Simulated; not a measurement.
How long does CCSD(T) take for C3H7ClSi?

C3H7ClSi (SMILES CC(Cl)=C[SiH3]) has 12 atoms, and is taken here as neutral and with spin multiplicity 1. A run at the CCSD(T)/def2-TZVPP level (275 basis functions) needed 2.5 min, on 4 threads of an Arm Neoverse V2. Every run below took under five minutes.

Neighbour distances include: C–Cl 1.74 Å, Si–C 1.86 Å, C–C 1.33 to 1.49 Å, Si–H 1.48 to 1.49 Å. Single points, computed with an electronic-structure code. Each one ran with 4 threads of an Arm Neoverse V2.

Method     Basis                       Energy (hartree)  Correlation energy (hartree)  HOMO–LUMO gap (eV)  Dipole (D)  Wall time  Notes
LDA        def2-TZVPP (275 functions)  −864.49687        –                             4.54                –           1.2 s
revPBE-D4  def2-TZVPP (275 functions)  −868.12077        –                             4.62                –           1.9 s
B97M-V     def2-TZVPP (275 functions)  −868.08202        –                             5.08                –           8.5 s
r²SCAN-D4  def2-TZVPP (275 functions)  −868.14113        –                             5.00                1.01        4.5 s      also forces
HSE06-D4   def2-TZVPP (275 functions)  −867.83428        –                             5.88                –           3.2 s
LC-ωPBE    def2-TZVPP (275 functions)  −867.97222        –                             11.51               –           2.4 s
PBE0-D4    def2-TZVPP (275 functions)  −867.85662        –                             6.65                –           2.9 s
B2PLYP     def2-TZVPP (275 functions)  −867.90564        –                             –                   –           5.5 s      13 frozen orbitals
MP2        def2-QZVPP (521 functions)  −867.06117        −0.87628                      –                   –           22 s       13 frozen orbitals
RPA@PBE    def2-TZVPP (275 functions)  −867.49254        −1.39431                      –                   –           4.7 s      13 frozen orbitals
CCSD(T)    def2-TZVPP (275 functions)  −867.07123        −0.91337                      –                   –           2.5 min    13 frozen orbitals

At the same numerical settings on the same kind of machine, B2PLYP/def2-TZVPP took about 4.6 times as long as LDA/def2-TZVPP, RPA@PBE/def2-TZVPP about 3.9 times and CCSD(T)/def2-TZVPP about 120 times. No ratio to LDA/def2-TZVPP is drawn for r²SCAN-D4/def2-TZVPP or MP2/def2-QZVPP, since the runs differ in settings.

The CCSD(T)/def2-TZVPP run was launched with:
    dft run in.yaml --threads 4 --pin off --events-out ev --progress --plain --max-ram 10444MiB

Times are wall-clock times, each measured once on a host shared with other jobs, which makes it rough. The program was a development build of December 2026, and later builds may differ in speed. Unless noted, its times include a search for a lower state from other starts. The results hold for the settings shown, and need not be converged.
